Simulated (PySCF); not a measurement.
C6H9P at 2 levels of theory: results, times and hardware

C6H9P (SMILES Cc1c[pH]c(C)c1) has 16 atoms, and is taken here as neutral and with spin multiplicity 1. An NMR calculation at the PBE0/pcSseg-1 level (171 basis functions) took 21 s in PySCF, on 1 thread of an Arm Neoverse V2. Every run below took under a minute.

Neighbour distances: C–P 1.80 to 1.82 Å, C–C 1.36 to 1.50 Å, P–H 1.43 Å, C–H 1.09 to 1.10 Å. NMR calculations, computed with PySCF 2.14.0 (with in-house routines). Settings: pcSseg-1 (171 functions); density fitting. Each run used 1 thread of an Arm Neoverse V2.

Method  Mean C shielding (ppm)  Mean H shielding (ppm)  HOMO–LUMO gap (eV)  Wall time  Notes
PBE0    79.2                    27.61                   5.46                21 s       continuum solvent, dimethylsulfoxide; also field gradients
WP04    66.8                    28.26                   4.47                18 s

No cost ratio is given, since the runs differ in settings.

Each time is the wall time of a single run on a shared host, where other jobs can slow it. Results belong to these settings; their convergence is not shown here.
